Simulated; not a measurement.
CH5ISn2 at 2 levels of theory: results, times and hardware

CH5ISn2 has 9 atoms, and is taken here as neutral and with spin multiplicity 1. A run at the r²SCAN-D4/def2-SVP level (117 basis functions) finished in 3.3 s, on 2 threads of an Arm Neoverse V1. Every run below took under ten seconds.

Neighbour distances: Sn–I 2.67 Å, Sn–C 2.25 Å, C–H 1.09 Å. No bond of normal length joins CH3Sn, SnI, H and H, which come within 2.28 Å. Single points, run with an electronic-structure code. Each run used 2 threads of an Arm Neoverse V1.

Method     Basis                     Energy (hartree)  Wall time  Notes
r²SCAN-D4  def2-SVP (117 functions)  −767.64201        3.3 s      no search from other starts; core potential
HF         STO-3G (91 functions)     −18817.51691      2.4 s

No ratio is drawn from the two times, since the runs differ in settings.

The r²SCAN-D4/def2-SVP run was launched with:
    dft run input.yaml --threads 2 --pin off --max-ram 4350MiB --events-out events.jsonl --progress --plain --runs-dir runs

Each time is the wall time of a single run on a shared host, where other jobs can slow it. The program was a development build of December 2026, and later builds may differ in speed. Unless noted, its times include a search for a lower state from other starts. Results belong to these settings; their convergence is not shown here.
